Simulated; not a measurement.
# Na2CdGe2S6 at 2 levels of theory: results, times and hardware

The system is a periodic cell of composition Na2CdGe2S6. A run at the r²SCAN level (22 atoms, 5×5×3 k mesh) needed 8.7 min, on 1 thread of an Arm Neoverse V1.

Starting cell: 22 atoms, space group Cc, edges of 7.315, 7.315 and 11.528 Å, angles of 94.4°, 94.4° and 120°, 23.99 Å³ per atom. Relaxation of the atoms, run with an electronic-structure code. Further output: populations and field gradients. Settings: plane waves to 420 eV with PAW; a 5×5×3 k mesh; no spin polarisation. PBE took 12 min on 1 thread of an Arm Neoverse V1. Result: gap 2.23 eV.

Cell: 22 atoms, space group Cc, edges of 7.315, 7.315 and 11.528 Å, angles of 94.4°, 94.4° and 120°, 23.99 Å³ per atom. Single point with forces, stress, populations and field gradients, computed with an electronic-structure code. Settings: plane waves to 500 eV with PAW; a 5×5×3 k mesh; no spin polarisation. r²SCAN took 8.7 min on 1 thread of an Arm Neoverse V1. Result: gap 2.66 eV, pressure −0.3 GPa, largest force 0.321 eV/Å.

The r²SCAN run was launched with `dft run input.yaml --threads 1 --pin off --max-ram 3072MiB --backend cpu --events-out ev --progress --plain --runs-dir out`.

Times are wall-clock times, each measured once on a host shared with other jobs, which makes it rough. The program was a development build of December 2026, and later builds may differ in speed. Gaps are read on the k mesh, which can miss the band edges. Results belong to these settings; their convergence is not shown here.
